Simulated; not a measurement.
# What PBE and r²SCAN cost for Co3CdN

The system is a crystal of composition Co3CdN. A relaxation of cell and atoms at the r²SCAN level (5 atoms, 10×10×10 k mesh) took 4.9 min, on 1 thread of an Arm Neoverse V1. Every run below took under ten minutes.

Starting cell: 5 atoms, space group Pm-3m, edges of 3.842 Å, angles of 90°, 11.34 Å³ per atom. Relaxations of cell and atoms, run with an electronic-structure code. Further output: populations. Settings: spin-polarised.
- PBE (plane waves to 420 eV with PAW; 10×10×10 mesh): 2.4 min on 1 thread of an Intel Xeon at 2.5 GHz (Skylake/Cascade Lake); relaxed volume 11.35 Å³/atom, no gap, net moment 3.27 μB
- PBEsol (plane waves to 420 eV with PAW; 6×6×6 mesh): 43 s on 1 thread of an Arm Neoverse V1; relaxed volume 10.82 Å³/atom, no gap, net moment 3.00 μB
- r²SCAN (plane waves to 500 eV with PAW; 10×10×10 mesh): 4.9 min on 1 thread of an Arm Neoverse V1; relaxed volume 11.14 Å³/atom, no gap, net moment 3.74 μB

No ratio to PBE is drawn for r²SCAN, since the runs differ in hardware and settings.

The r²SCAN run was launched with `dft run input.yaml --threads 1 --pin off --max-ram 2560MiB --backend cpu --events-out ev --progress --plain --runs-dir out`.

Times are wall-clock times, each measured once on a host shared with other jobs, which makes it rough. The times of the program are those of a development build of December 2026. With spin, its times can include a search for a lower state. Some runs may not have reached the lowest state. Results belong to these settings; their convergence is not shown here.
